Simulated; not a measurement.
# VZnPO5 at 2 levels of theory: results, times and hardware

The system is a crystal of composition VZnPO5. A run at the r²SCAN level (16 atoms, 7×7×5 k mesh) finished in 1.7 min, on 1 thread of an Intel Xeon 6975P-C (Granite Rapids). Every run below took under five minutes.

Cell: 16 atoms, space group C2/c, edges of 5.471, 5.471 and 7.209 Å, angles of 107.5°, 107.5° and 97.2°, 11.91 Å³ per atom. Single points with forces, stress, populations and field gradients, computed with an electronic-structure code. Settings: a 7×7×5 k mesh; no spin polarisation. Each run used 1 thread of an Intel Xeon 6975P-C (Granite Rapids).
- PBE (plane waves to 420 eV with PAW): 51 s; no gap, pressure −3.8 GPa, largest force 0.680 eV/Å
- r²SCAN (plane waves to 500 eV with PAW): 1.7 min; no gap, pressure −9.6 GPa, largest force 0.757 eV/Å

No ratio is drawn from the two times, since the runs differ in settings. The forces show that the atoms are well away from equilibrium.

The r²SCAN run was launched with `dft run input.yaml --threads 1 --pin off --max-ram 2560MiB --backend cpu --events-out ev --progress --plain --runs-dir out`.

Each time is the wall time of a single run on a shared host, where other jobs can slow it. The times of the program are those of a development build of December 2026. The results hold for the settings shown, and need not be converged.
